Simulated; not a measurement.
# Timings for SnO: PBE and r²SCAN

The system is a crystal of composition SnO. A relaxation of cell and atoms at the r²SCAN level (6 atoms, 6×6×12 k mesh) finished in 73 s, on 1 thread of a virtual AMD Turin (Zen 5).

Starting cell: 6 atoms, space group P-62m, edges of 5.956, 5.956 and 3.266 Å, angles of 90°, 90° and 120°, 16.72 Å³ per atom. Relaxation of cell and atoms, computed with an electronic-structure code. Settings: plane waves to 500 eV with PAW; a 6×6×12 k mesh; no spin polarisation. r²SCAN took 73 s on 1 thread of a virtual AMD Turin (Zen 5). Result: relaxed volume 16.70 Å³/atom, no gap.

Starting cell: 6 atoms, space group P-62m, edges of 4.754, 4.754 and 2.732 Å, angles of 90°, 90° and 120°, 8.91 Å³ per atom. Relaxation of cell and atoms, computed with an electronic-structure code. Settings: plane waves to 420 eV with PAW; a 6×6×8 k mesh; no spin polarisation. PBE took 3.1 min on 1 thread of an Intel Xeon at 2.7 GHz. Result: relaxed volume 17.30 Å³/atom, no gap.

The r²SCAN run was launched with `dft run input.yaml --threads 1 --pin off --max-ram 2560MiB --backend cpu --events-out ev --progress --plain --runs-dir out`.

Times are wall-clock times, each measured once on a shared host, where other jobs can slow it. The program was a development build of December 2026, and later builds may differ in speed. The results hold for the settings shown, and need not be converged.
